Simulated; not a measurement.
# The cost of calculations on MnFe2Al

The system is a crystal of composition MnFe2Al. A relaxation of cell and atoms at the r²SCAN level (4 atoms, 14×14×14 k mesh) finished in 3.2 min, on 1 thread of an Arm Neoverse V1. Every run below took under five minutes.

Starting cell: 4 atoms, space group Fm-3m, edges of 3.996 Å, angles of 60°, 11.28 Å³ per atom. Relaxations of cell and atoms, run with an electronic-structure code. Further output: populations. Settings: a 14×14×14 k mesh; spin-polarised.

| Method | Basis | Relaxed volume (Å³/atom) | Gap (eV) | Net moment (μB) | Wall time | Hardware |
| --- | --- | --- | --- | --- | --- | --- |
| PBE | PAW, 420 eV | 11.39 | none | 2.01 | 79 s | 1 thread, Arm Neoverse V2 |
| r²SCAN | PAW, 500 eV | 11.30 | none | 2.00 | 3.2 min | 1 thread, Arm Neoverse V1 |

No cost ratio is given, since the runs differ in hardware and settings.

The r²SCAN run was launched with `dft run input.yaml --threads 1 --pin off --max-ram 2560MiB --backend cpu --events-out ev --progress --plain --runs-dir out`.

Times are wall-clock times, each measured once on a host shared with other jobs, which makes it rough. The times of the program are those of a development build of December 2026. With spin, its times can include a search for a lower state. Some runs may not have reached the lowest state. Results belong to these settings; their convergence is not shown here.
